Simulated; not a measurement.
MgTi2Tl2P2S10: results and run times by method

The system is a periodic cell of composition MgTi2Tl2P2S10. A run at the r²SCAN level (17 atoms, 5×5×4 k mesh) finished in 18 min, on 2 threads of an Intel Xeon at 2.5 GHz (Skylake/Cascade Lake).

Cell: 17 atoms, space group P-1, edges of 6.532, 7.200 and 9.743 Å, angles of 110.2°, 98.1° and 90.3°, 25.00 Å³ per atom. Single points with forces, stress, populations and field gradients, run with an electronic-structure code. Settings: a 5×5×4 k mesh; spin-polarised. Each one ran with 2 threads of an Intel Xeon at 2.5 GHz (Skylake/Cascade Lake).

Method  Basis        Gap (eV)  Pressure (GPa)  Largest force (eV/Å)  Net moment (μB)  Wall time  Notes
PBE     PAW, 420 eV  0.12      0.1             0.159                 0.00             12 min     also fields on a grid
r²SCAN  PAW, 500 eV  0.24      −1.1            0.301                 2.00             18 min

No ratio is drawn from the two times, since the runs differ in settings.

The r²SCAN run was launched with:
    dft run input.yaml --threads 2 --pin off --max-ram 5120MiB --backend cpu --events-out ev --progress --plain --runs-dir out

Times are wall-clock times, each measured once on a host shared with other jobs, which makes it rough. The times of the program are those of a development build of December 2026. With spin, its times can include a search for a lower state. Gaps are read on the k mesh, which can miss the band edges. Results belong to these settings; their convergence is not shown here.
